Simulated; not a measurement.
# The cost of calculations on BGeSiNH8

BGeSiNH8 (SMILES [BH2][GeH2][SiH2]N) has 12 atoms, and is taken here as neutral and with spin multiplicity 1. A run at the CCSD(T)/def2-SVP level (118 basis functions) needed 13 s, on 2 threads of an Intel Xeon 6975P-C (Granite Rapids). Every run below took under a minute.

Neighbour distances include: Ge–Si 2.44 Å, B–Ge 2.03 Å, Si–N 1.75 Å, Ge–H 1.56 Å. Single points, computed with an electronic-structure code. Hardware for each run: 2 threads of an Intel Xeon 6975P-C (Granite Rapids).
- MP2 (def2-TZVPP, 264 functions; 16 frozen orbitals): 7.8 s; energy −2448.83243 hartree, correlation energy −0.70703 hartree
- CCSD(T) (def2-SVP, 118 functions; 16 frozen orbitals): 13 s; energy −2448.32070 hartree, correlation energy −0.66224 hartree

No cost ratio is given, since the runs differ in settings.

Another geometry was used too. Neighbour distances include: Ge–Si 2.34 Å, B–Ge 1.98 Å, Si–N 1.72 Å, Ge–H 1.51 Å. Single point, run with an electronic-structure code. Settings: def2-SVP (118 functions); no search from other starts. r²SCAN-D4 took 1.6 s on 2 threads of an Intel Xeon 6975P-C (Granite Rapids). Result: energy −2450.38402 hartree, HOMO–LUMO gap 3.22 eV.

The CCSD(T)/def2-SVP run was launched with `dft run input.yaml --threads 2 --pin off --max-ram 5220MiB --events-out events.jsonl --progress --plain --runs-dir runs`.

Times are wall-clock times, each measured once on a shared host, where other jobs can slow it. The times of the program are those of a development build of December 2026. Unless noted, its times include a search for a lower state from other starts. Results belong to these settings; their convergence is not shown here.
